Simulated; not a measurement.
# The cost of calculations on CH3FGeOS

CH3FGeOS (SMILES F[C]1(S)[O][GeH2]1) has 8 atoms, and is taken here as neutral and with spin multiplicity 1. A run at the CCSD(T)/def2-TZVPP level (225 basis functions) needed 2.4 min, on 4 threads of an Arm Neoverse V1.

Neighbour distances include: Ge–O 1.88 Å, Ge–C 1.93 Å, C–S 1.79 Å, C–F 1.36 Å. Single points, run with an electronic-structure code. Each run used 4 threads of an Arm Neoverse V1.

| Method | Basis | Energy (hartree) | Correlation energy (hartree) | HOMO–LUMO gap (eV) | Dipole (D) | Wall time | Notes |
| --- | --- | --- | --- | --- | --- | --- | --- |
| PBE-D4 | def2-TZVPP (225 functions) | −2689.54066 | – | 3.56 | 2.87 | 2.2 s | also forces |
| r²SCAN-D4 | def2-TZVPP (225 functions) | −2690.10287 | – | 3.90 | 2.99 | 4.6 s | also forces |
| B3LYP-D4 | def2-TZVPP (225 functions) | −2690.30459 | – | 5.01 | 3.20 | 4.4 s | also forces |
| PBE0-D4 | def2-TZVPP (225 functions) | −2689.61728 | – | 5.45 | – | 3.0 s |  |
| ωB97X-V | def2-TZVPP (225 functions) | −2689.90884 | – | 9.68 | – | 7.5 s |  |
| B2PLYP | def2-TZVPP (225 functions) | −2689.60075 | – | – | – | 5.5 s | 17 frozen orbitals |
| MP2 | def2-QZVPP (420 functions) | −2688.32961 | −1.41404 | – | – | 20 s | 17 frozen orbitals |
| CCSD(T) | def2-TZVPP (225 functions) | −2687.99938 | −1.14695 | – | – | 2.4 min | 17 frozen orbitals |

At the same numerical settings on the same kind of machine, r²SCAN-D4/def2-TZVPP took about 2.0 times as long as PBE-D4/def2-TZVPP, and B3LYP-D4/def2-TZVPP about 1.9 times. No ratio to PBE-D4/def2-TZVPP is drawn for the other higher levels, since the runs differ in settings.

The CCSD(T)/def2-TZVPP run was launched with `dft run in.yaml --threads 4 --pin off --events-out ev --progress --plain --max-ram 10444MiB`.

Each time is the wall time of a single run on a shared host, where other jobs can slow it. The times of the program are those of a development build of December 2026. Unless noted, its times include a search for a lower state from other starts. The results hold for the settings shown, and need not be converged.
